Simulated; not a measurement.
Timings for AlGe19PH32: PBE, PBE0 and more

AlGe19PH32 has 53 atoms, and is taken here with a charge of +1 and with spin multiplicity 2. A run at the PBE0-D4/def2-TZVP level (1178 basis functions) took 75 s, on one NVIDIA H100 GPU and 11 threads of an AMD EPYC 7R13 (Zen 3).

Neighbour distances include: Ge–Ge 2.45 Å, Ge–P 2.37 to 2.40 Å, Al–Ge 2.48 to 2.51 Å, Ge–H 1.55 to 1.56 Å. Single points, run with an electronic-structure code. Settings: def2-TZVP (1178 functions); unrestricted; no search from other starts; density fitting. Each one ran with one NVIDIA H100 GPU and 11 threads of an AMD EPYC 7R13 (Zen 3).

Method   Energy (hartree)  Wall time  Notes
PBE-D4   −40060.04060      30 s       started from an earlier run
HF       −40033.32693      46 s       started from an earlier run
PBE0-D4  −40061.13910      75 s

No ratio to PBE-D4 is drawn for PBE0-D4, since the runs differ in settings.

The PBE0-D4 run was launched with:
    dft run in.yaml --threads 11 --pin off --events-out ev --progress --plain --max-ram 174080MiB --backend cuda --devices 0, --max-vram 75GiB

Times are wall-clock times, each measured once on a host shared with other jobs, which makes it rough. The program was a development build of December 2026, and later builds may differ in speed. The results hold for the settings shown, and need not be converged.
